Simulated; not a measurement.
# How long does r²SCAN take for NaNH2S?

NaNH2S has 5 atoms, and is taken here as neutral and with spin multiplicity 1. A run at the r²SCAN-D4/def2-SVP level (57 basis functions) took 1.5 s, on 1 thread of an Arm Neoverse V2.

Neighbour distances include: Na–S 2.54 Å, N–S 1.57 Å, Na–N 2.42 Å, Na–H 1.75 Å. Single points, computed with an electronic-structure code. Each one ran with 1 thread of an Arm Neoverse V2.
- r²SCAN-D4 (def2-SVP, 57 functions; no search from other starts): 1.5 s; energy −616.04540 hartree, HOMO–LUMO gap 1.83 eV
- HF (STO-3G, 25 functions): 0.10 s; energy −607.75963 hartree

No ratio is drawn from the two times, since the runs differ in settings.

The r²SCAN-D4/def2-SVP run was launched with `dft run input.yaml --threads 1 --pin off --max-ram 2610MiB --events-out events.jsonl --progress --plain --runs-dir runs`.

Each time is the wall time of a single run on a shared host, where other jobs can slow it. The times of the program are those of a development build of December 2026. Unless noted, its times include a search for a lower state from other starts. Results belong to these settings; their convergence is not shown here.
